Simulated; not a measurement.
# SiH2O at 11 levels of theory: results, times and hardware

SiH2O has 4 atoms, and is taken here with a charge of −1 and with spin multiplicity 2. A run at the CCSD(T)/def2-TZVPP level (101 basis functions) took 5.4 s, on 1 thread of an Arm Neoverse V2. Every run below took under ten seconds.

Neighbour distances: Si–O 1.58 Å, Si–H 1.55 Å. Single points, run with an electronic-structure code. Settings: def2-TZVPP (101 functions); unrestricted. Each one ran with 1 thread of an Arm Neoverse V2.

| Method | Energy (hartree) | Correlation energy (hartree) | Wall time | Notes |
| --- | --- | --- | --- | --- |
| PBE | −365.74220 | – | 1.5 s |  |
| SVWN5 | −364.26674 | – | 0.82 s |  |
| r²SCAN | −365.90904 | – | 3.3 s |  |
| HF | −364.99226 | – | 0.62 s |  |
| B3LYP | −365.99662 | – | 1.6 s |  |
| PBE0-D4 | −365.76567 | – | 1.6 s |  |
| ωB97M-V | −365.91817 | – | 6.6 s |  |
| B2PLYP | −365.80069 | – | 2.6 s | 6 frozen orbitals |
| MP2 | −365.35959 | −0.36733 | 0.80 s | 6 frozen orbitals |
| RPA@PBE | −365.57069 | −0.61264 | 1.9 s | 6 frozen orbitals |
| CCSD(T) | −365.38946 | −0.39719 | 5.4 s | 6 frozen orbitals |

No ratio to PBE is drawn for the higher levels, because of different settings or searches for a lower state. MP2 gives 92 % of the correlation energy of CCSD(T).

The CCSD(T) run was launched with `dft run run.yaml --threads 1 --pin off --max-ram 3480MiB --events-out events.jsonl --progress --plain --runs-dir runs`.

Each time is the wall time of a single run on a shared host, where other jobs can slow it. The program was a development build of December 2026, and later builds may differ in speed. Unless noted, its times include a search for a lower state from other starts. The results hold for the settings shown, and need not be converged.
